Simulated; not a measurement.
What LDA and CCSD(T) cost for ZrNH2IClF

ZrNH2IClF (SMILES [NH2][Zr]([F])([Cl])[I]) has 7 atoms, and is taken here as neutral and with spin multiplicity 1. A run at the CCSD(T)/def2-TZVPP level (238 basis functions) took 7.5 min, on 4 threads of an Arm Neoverse V1.

Neighbour distances include: Zr–I 2.73 Å, Zr–Cl 2.34 Å, Zr–F 1.89 Å, Zr–N 1.99 Å. Single points, run with an electronic-structure code. Settings: core potential. Hardware for each run: 4 threads of an Arm Neoverse V1.

Method     Basis                       Energy (hartree)  Correlation energy (hartree)  HOMO–LUMO gap (eV)  Dipole (D)  Wall time  Notes
LDA        def2-TZVPP (238 functions)  −958.04453        –                             3.69                –           1.7 s
BLYP-D4    def2-TZVPP (238 functions)  −961.04648        –                             3.70                –           2.7 s
B97M-V     def2-TZVPP (238 functions)  −960.97100        –                             4.27                –           14 s
r²SCAN-D4  def2-TZVPP (238 functions)  −961.18515        –                             4.21                2.94        8.0 s      also forces
HSE06-D4   def2-TZVPP (238 functions)  −960.81727        –                             4.95                –           5.5 s
PBE0-D4    def2-TZVPP (238 functions)  −960.83453        –                             5.72                –           4.5 s
ωB97X-V    def2-TZVPP (238 functions)  −960.97221        –                             10.06               –           13 s
B2PLYP     def2-TZVPP (238 functions)  −960.66579        –                             –                   –           8.5 s      11 frozen orbitals
MP2        def2-QZVPP (407 functions)  −959.93074        −1.77959                      –                   –           18 s       11 frozen orbitals
RPA@PBE    def2-TZVPP (238 functions)  −960.18810        −2.14250                      –                   –           7.0 s      11 frozen orbitals
CCSD(T)    def2-TZVPP (238 functions)  −959.66072        −1.53518                      –                   –           7.5 min    11 frozen orbitals

With matching settings and hardware, B2PLYP/def2-TZVPP took about 5.0 times as long as LDA/def2-TZVPP, RPA@PBE/def2-TZVPP about 4.1 times and CCSD(T)/def2-TZVPP about 260 times. No ratio to LDA/def2-TZVPP is drawn for r²SCAN-D4/def2-TZVPP or MP2/def2-QZVPP, since the runs differ in settings.

The CCSD(T)/def2-TZVPP run was launched with:
    dft run in.yaml --threads 4 --pin off --events-out ev --progress --plain --max-ram 10444MiB

Each time is the wall time of a single run on a host shared with other jobs, which makes it rough. The times of the program are those of a development build of December 2026. Unless noted, its times include a search for a lower state from other starts. The results hold for the settings shown, and need not be converged.
